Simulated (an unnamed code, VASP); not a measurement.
Pd5AgP at 2 levels of theory: results, times and hardware

The system is a crystal of composition Pd5AgP. A run at the r²SCAN level (7 atoms, 4×4×4 k mesh) finished in 3.4 min in VASP, with 1 MPI rank on an AMD EPYC (Zen 5).

Cell: 7 atoms, space group P4/mmm, edges of 3.969, 3.969 and 7.005 Å, angles of 90°, 15.76 Å³ per atom. Single points with forces and stress, run with VASP 6.6.1. Settings: no spin polarisation.

Method  Basis                    k mesh  Gap (eV)  Pressure (GPa)  Largest force (eV/Å)  Wall time  Hardware                                               Notes
LDA     PAW (Ag, P, Pd), 500 eV  5×5×3   none      −13.0           0.078                 63 s       1 MPI rank, Intel Xeon Platinum 8259CL (Cascade Lake)  also fields on a grid
r²SCAN  PAW (Ag, P, Pd), 550 eV  4×4×4   none      −4.5            0.111                 3.4 min    1 MPI rank, AMD EPYC (Zen 5)

No ratio is drawn from the two times, since the runs differ in hardware and settings. The time of r²SCAN includes a first step with PBE, which took 49 s.

The starting cell is the same as above. Relaxation of cell and atoms, run with the unnamed code. Settings: plane waves to 500 eV with PAW; a 4×4×4 k mesh; no spin polarisation; r²SCAN. Result: relaxed volume 15.25 Å³/atom, no gap.

Each step of the r²SCAN (VASP) run was launched with:
    mpirun -np 1 vasp_std > vasp.out

Times are wall-clock times, each measured once on a shared host, where other jobs can slow it. The unnamed code was a development build of December 2026. Results belong to these settings; their convergence is not shown here.
